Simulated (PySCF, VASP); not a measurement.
# What G₀W₀@PBE0 cost for BH2F

The system is BH2F in a periodic box. A run at the G₀W₀@PBE0 level (4 atoms, 1×1×1 k mesh) took 12 s in PySCF, on 2 threads of an Intel Xeon at 2.7 GHz, building on an earlier run.

Cell: 4 atoms, edges of 12.000, 11.000 and 11.000 Å, angles of 90°. Single points, computed with PySCF 2.14.0. Settings: Gaussian basis pob-tzvp-rev2 (all-electron); a 1×1×1 k mesh; no spin polarisation; integrals read from an earlier run. Each one ran with 2 threads of an Intel Xeon at 2.7 GHz.

| Method | Gap (eV) | Correlation energy (eV/atom) | Wall time | Notes |
| --- | --- | --- | --- | --- |
| RPA@PBE | – | −3.170 | 11 s | 2 frozen bands; time includes a second solve with a finite-size correction |
| G₀W₀@PBE0 | 14.95 | – | 12 s | 2 frozen bands |

No ratio is drawn from the two times, because of a start from an earlier run. The 14.95 eV of G₀W₀@PBE0 is a quasiparticle gap; its starting point has 8.98 eV.

The cell is the same as above. Single points with forces and stress, computed with VASP 6.6.1. Settings: plane waves to 520 eV with PAW (B, F, H); a 1×1×1 k mesh; no spin polarisation. Each one ran with 1 MPI rank on an Intel Xeon 6975P-C (Granite Rapids).

| Method | Gap (eV) | Largest force (eV/Å) | Notes |
| --- | --- | --- | --- |
| PBE | 5.48 | 0.720 |  |
| B3LYP-D4 | 7.66 | 0.447 | PRECFOCK = Fast |

The gap is 2.18 eV wider with B3LYP-D4 than with PBE.

The G₀W₀@PBE0 run was launched with `OMP_NUM_THREADS=2 python -u run.py > log`.

Each time is the wall time of a single run on a host shared with other jobs, which makes it rough. Gaps lie between the cell's highest filled and lowest empty level on the k mesh. Results belong to these settings; their convergence is not shown here.
